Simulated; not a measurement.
# What PBE and PBE0 cost for C2CuNO

C2CuNO has 5 atoms, and is taken here with a charge of +1 and with spin multiplicity 2. A run at the PBE0-D4/def2-TZVP level (169 basis functions) finished in 8.0 s, on 4 threads of an AMD EPYC 7B13 (Zen 3), building on an earlier run. Every run below took under a minute.

Neighbour distances: Cu–C 1.84 to 1.87 Å, C–O 1.13 Å, C–N 1.16 Å. Single points, computed with an electronic-structure code. Settings: def2-TZVP (169 functions); unrestricted; no search from other starts; started from an earlier run. Each run used 4 threads of an AMD EPYC 7B13 (Zen 3).
- PBE-D4: 2.3 s; energy −1845.96432 hartree
- r²SCAN-D4: 11 s; energy −1846.30783 hartree
- PBE0-D4: 8.0 s; energy −1845.93320 hartree

No ratio to PBE-D4 is drawn for r²SCAN-D4 or PBE0-D4, because of a start from an earlier run.

The PBE0-D4 run was launched with `dft run in.yaml --threads 4 --pin off --events-out ev --progress --plain --max-ram 3916MiB`.

Times are wall-clock times, each measured once on a host shared with other jobs, which makes it rough. The program was a development build of December 2026, and later builds may differ in speed. Results belong to these settings; their convergence is not shown here.
